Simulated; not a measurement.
# What PBE and B2PLYP cost for CoGe

CoGe has 2 atoms, and is taken here with a charge of +1 and with spin multiplicity 5, which need not be its ground state. A run at the B2PLYP/def2-QZVPP level (189 basis functions) needed 49 s, on one NVIDIA H100 GPU and 2 threads of an AMD EPYC 7R13 (Zen 3).

Neighbour distances: Co–Ge 2.31 Å. Single points, run with an electronic-structure code. Settings: unrestricted.

| Method | Basis | Energy (hartree) | Correlation energy (hartree) | Wall time | Hardware | Notes |
| --- | --- | --- | --- | --- | --- | --- |
| LDA | def2-SVP (63 functions) | −3453.23308 | – | 15 s | 1 thread, Intel Xeon 6975P-C (Granite Rapids) |  |
| PBE | def2-SVP (63 functions) | −3458.42474 | – | 25 s | 1 thread, Intel Xeon 6975P-C (Granite Rapids) |  |
| r²SCAN | def2-SVP (63 functions) | −3458.95750 | – | 78 s | 1 thread, Intel Xeon 6975P-C (Granite Rapids) |  |
| HF | def2-SVP (63 functions) | −3456.03151 | – | 19 s | 1 thread, Intel Xeon 6975P-C (Granite Rapids) |  |
| B3LYP | def2-SVP (63 functions) | −3459.05924 | – | 18 s | 1 thread, Intel Xeon 6975P-C (Granite Rapids) |  |
| PBE0 | def2-SVP (63 functions) | −3458.48310 | – | 25 s | 1 thread, Intel Xeon 6975P-C (Granite Rapids) |  |
| ωB97M-V | def2-SVP (63 functions) | −3458.78133 | – | 68 s | 1 thread, Intel Xeon 6975P-C (Granite Rapids) |  |
| B2PLYP | def2-SVP (63 functions) | −3458.23834 | – | 36 s | 1 thread, Intel Xeon 6975P-C (Granite Rapids) | 23 frozen orbitals |
| B2PLYP | def2-QZVPP (189 functions) | −3458.80649 | – | 49 s | 1 × NVIDIA H100 + 2 threads, AMD EPYC 7R13 (Zen 3) | 23 frozen orbitals |
| RPA@PBE | def2-SVP (63 functions) | −3456.36376 | −0.43320 | 22 s | 1 thread, Intel Xeon 6975P-C (Granite Rapids) | 23 frozen orbitals |
| CCSD(T) | def2-SVP (63 functions) | −3456.25576 | −0.26284 | 2.4 min | 1 thread, Intel Xeon 6975P-C (Granite Rapids) | 23 frozen orbitals |

No ratio to PBE/def2-SVP is drawn for the higher levels, because of different hardware or settings or searches for a lower state. Some correlated runs don't start from the lowest Hartree–Fock determinant. ⟨S²⟩ of the unrestricted determinant reaches 6.34, against 6.00 for a pure spin state. The T1 diagnostic reaches 0.071, so coupled cluster is less dependable here than usual.

The B2PLYP/def2-QZVPP run was launched with `dft run in.yaml --threads 2 --pin off --events-out ev --progress --plain --max-ram 24576MiB --backend cuda --devices 0, --max-vram 18GiB`.

Times are wall-clock times, each measured once on a host shared with other jobs, which makes it rough. Other jobs may have used the GPU too. The times of the program are those of a development build of December 2026. Unless noted, its times include a search for a lower state from other starts. The results hold for the settings shown, and need not be converged.
